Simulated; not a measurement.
# The cost of calculations on C4H8BN

C4H8BN (SMILES BC=CC(=C)N) has 14 atoms, and is taken here as neutral and with spin multiplicity 1. A run at the r²SCAN-D4/def2-SVP level (124 basis functions) needed 1.2 s, on 2 threads of an Intel Xeon 6975P-C (Granite Rapids). Every run below took under ten seconds.

Neighbour distances include: C–N 1.38 Å, C–C 1.34 to 1.46 Å, B–C 1.54 Å, N–H 1.01 Å. Single points, computed with an electronic-structure code. Hardware for each run: 2 threads of an Intel Xeon 6975P-C (Granite Rapids).

| Method | Basis | Energy (hartree) | HOMO–LUMO gap (eV) | Wall time | Notes |
| --- | --- | --- | --- | --- | --- |
| r²SCAN-D4 | def2-SVP (124 functions) | −236.44961 | 2.44 | 1.2 s | no search from other starts |
| HF | STO-3G (38 functions) | −232.27302 | – | 0.14 s |  |

No cost ratio is given, since the runs differ in settings.

The r²SCAN-D4/def2-SVP run was launched with `dft run input.yaml --threads 2 --pin off --max-ram 5220MiB --events-out events.jsonl --progress --plain --runs-dir runs`.

Each time is the wall time of a single run on a host shared with other jobs, which makes it rough. The program was a development build of December 2026, and later builds may differ in speed. Unless noted, its times include a search for a lower state from other starts. Results belong to these settings; their convergence is not shown here.
